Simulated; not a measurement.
# How long does HSE06 take for Zn32S31?

The system is a supercell of composition Zn32S31 with a charge of +1 per cell. A run at the HSE06 level (63 atoms, 1×1×1 shifted k mesh) needed 62 s, on one NVIDIA GB300 GPU and 8 threads of an Arm Neoverse V2. Every run below took under five minutes.

Cell: 63 atoms, edges of 10.713 Å, angles of 90°, 19.51 Å³ per atom. Single points with forces, populations and analysis of states, run with an electronic-structure code. Settings: a 1×1×1 shifted k mesh; spin-polarised; symmetry off.

| Method | Basis | Gap (eV) | Largest force (eV/Å) | Net moment (μB) | Wall time | Hardware |
| --- | --- | --- | --- | --- | --- | --- |
| LDA | PAW, 420 eV | 0.36 | 0.136 | 1.00 | 8.6 s | 1 × NVIDIA H100 + 2 threads, AMD EPYC 7R13 (Zen 3) |
| PBE | PAW, 420 eV | 0.56 | 0.180 | 1.00 | 8.9 s | 1 × NVIDIA H100 + 2 threads, AMD EPYC 7R13 (Zen 3) |
| r²SCAN | PAW, 500 eV | 0.85 | 0.088 | 1.00 | 16 s | 1 × NVIDIA H100 + 2 threads, AMD EPYC 7R13 (Zen 3) |
| HSE06 | PAW, 420 eV | – | 0.139 | – | 62 s | 1 × NVIDIA GB300 + 8 threads, Arm Neoverse V2 |
| PBE0 | PAW, 420 eV | – | 0.129 | – | 2.0 min | 1 × NVIDIA H100 + 2 threads, AMD EPYC 7R13 (Zen 3) |

No ratio to PBE is drawn for r²SCAN, HSE06 or PBE0, because of different hardware or settings or searches for a lower state. At one k point in this cell, the results of HSE06 and PBE0 may be off.

The HSE06 run was launched with `dft run in.yaml --threads 8 --pin off --max-ram 118750MiB --runs-dir r --events-out ev --progress --plain --backend cuda --devices 0,`.

Times are wall-clock times, each measured once on a host shared with other jobs, which makes it rough. Other jobs may have used the GPU too. The program was a development build of December 2026, and later builds may differ in speed. With spin, its times can include a search for a lower state. Gaps lie between the cell's highest filled and lowest empty level on the k mesh. The results hold for the settings shown, and need not be converged.
